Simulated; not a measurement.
# TiGe2Si7H13OCl3: results and run times by method

TiGe2Si7H13OCl3 has 27 atoms, and is taken here as neutral and with spin multiplicity 1. A run at the CCSD(T)/def2-SVP level (280 basis functions) finished in 19 s, on one NVIDIA H100 GPU and 11 threads of an AMD EPYC 7R13 (Zen 3). Every run below took under a minute.

Neighbour distances include: Ge–Ge 2.46 Å, Ti–Ge 3.31 Å, Ge–Si 2.39 to 2.40 Å, Ge–O 1.84 Å. Single points, run with an electronic-structure code. Each one ran with one NVIDIA H100 GPU and 11 threads of an AMD EPYC 7R13 (Zen 3).

| Method | Basis | Energy (hartree) | Dipole (D) | Wall time | Notes |
| --- | --- | --- | --- | --- | --- |
| LDA | def2-TZVPP | −8472.65128 | 4.63 | 3.4 s | also forces |
| PBE-D4 | def2-TZVPP | −8491.64185 | 4.46 | 3.5 s | also forces |
| B97M-V | def2-TZVPP | −8492.25291 | 4.16 | 5.8 s | also forces |
| r²SCAN-D4 | def2-TZVPP | −8493.79872 | 4.55 | 4.4 s | also forces |
| B3LYP-D4 | def2-TZVPP | −8494.48073 | 4.47 | 4.9 s | also forces |
| PBE0-D4 | def2-TZVPP | −8492.05814 | 4.46 | 5.2 s | also forces |
| ωB97M-V | def2-TZVPP | −8493.55654 | 4.45 | 7.7 s | also forces |
| PBE-QIDH | def2-TZVPP | −8490.38225 | – | 6.5 s |  |
| MP2 | def2-TZVPP | −8485.69835 | – | 4.7 s |  |
| CCSD(T) | def2-SVP (280 functions) | −8483.42307 | – | 19 s |  |

No ratio to PBE-D4/def2-TZVPP is drawn for the higher levels, because of different settings or a GPU on a shared host.

Each time is the wall time of a single run on a host shared with other jobs, which makes it rough. Other jobs may have used the GPU too. The program was a development build of December 2026, and later builds may differ in speed. Unless noted, its times include a search for a lower state from other starts. The results hold for the settings shown, and need not be converged.
